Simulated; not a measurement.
Timings for C2H6LiS: PBE, CCSD(T) and more

C2H6LiS has 10 atoms, and is taken here with a charge of +1 and with spin multiplicity 1. A run at the CCSD(T)/def2-TZVPPD level (249 basis functions) needed 43 s, on 4 threads of an Intel Xeon Platinum 8559C (Emerald Rapids).

Neighbour distances: C–S 1.80 Å, Li–S 2.33 Å, C–H 1.09 Å. Single points, run with an electronic-structure code. Each run used 4 threads of an Intel Xeon Platinum 8559C (Emerald Rapids).

Method     Basis                        Energy (hartree)  Correlation energy (hartree)  HOMO–LUMO gap (eV)  Wall time  Notes
BLYP-D4    def2-TZVPPD (249 functions)  −485.34704        –                             –                   1.8 s
PBE-D4     def2-TZVPPD (249 functions)  −485.08349        –                             –                   1.6 s
B97M-V     def2-TZVPPD (249 functions)  −485.31688        –                             –                   5.5 s
r²SCAN-D4  def2-TZVPPD (249 functions)  −485.30925        –                             –                   2.4 s
HF         STO-3G (30 functions)        −478.72843        –                             –                   0.10 s
B3LYP-D4   def2-TZVPPD (249 functions)  −485.43063        –                             –                   2.3 s
HSE06-D4   def2-TZVPPD (249 functions)  −485.12382        –                             –                   2.3 s
PBE0-D4    def2-TZVPPD (249 functions)  −485.13770        –                             6.52                1.9 s
B2PLYP     def2-TZVPPD (249 functions)  −485.17926        –                             –                   3.7 s      7 frozen orbitals
MP2        def2-QZVPPD (438 functions)  −484.70866        −0.60554                      –                   16 s       7 frozen orbitals
CCSD(T)    def2-TZVPPD (249 functions)  −484.72755        −0.63969                      –                   43 s       7 frozen orbitals

On like hardware and at like settings, PBE0-D4/def2-TZVPPD took about 1.2 times as long as PBE-D4/def2-TZVPPD, B2PLYP/def2-TZVPPD about 2.3 times and CCSD(T)/def2-TZVPPD about 27 times. No ratio to PBE-D4/def2-TZVPPD is drawn for MP2/def2-QZVPPD, since the runs differ in settings.

The CCSD(T)/def2-TZVPPD run was launched with:
    dft run in.yaml --threads 4 --pin off --events-out ev --progress --plain --max-ram 9574MiB

Each time is the wall time of a single run on a shared host, where other jobs can slow it. The program was a development build of December 2026, and later builds may differ in speed. Unless noted, its times include a search for a lower state from other starts. Results belong to these settings; their convergence is not shown here.
